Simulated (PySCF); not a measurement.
How long does BHandHLYP take for C5H9NSe2?

C5H9NSe2 (SMILES CCC[Se][Se]CC#N) has 17 atoms, and is taken here as neutral and with spin multiplicity 1. An NMR calculation at the BHandHLYP/pcSseg-1 level (229 basis functions) finished in 50 s in PySCF, on 1 thread of an Arm Neoverse V1.

Neighbour distances include: Se–Se 2.28 Å, C–Se 1.99 to 2.02 Å, C–N 1.14 Å, C–C 1.43 to 1.52 Å. NMR calculations, run with PySCF 2.14.0 (with in-house routines). Settings: pcSseg-1 (229 functions); density fitting. Each run used 1 thread of an Arm Neoverse V1.

Method     Mean C shielding (ppm)  Mean H shielding (ppm)  HOMO–LUMO gap (eV)  Wall time
BLYP       128.5                   29.58                   3.60                62 s
BHandHLYP  138.8                   29.77                   7.65                50 s

At the same numerical settings on the same kind of machine, BHandHLYP took about 0.80 times as long as BLYP. A ratio under one can come from fewer iterations or a quieter host.

Each time is the wall time of a single run on a shared host, where other jobs can slow it. Results belong to these settings; their convergence is not shown here.
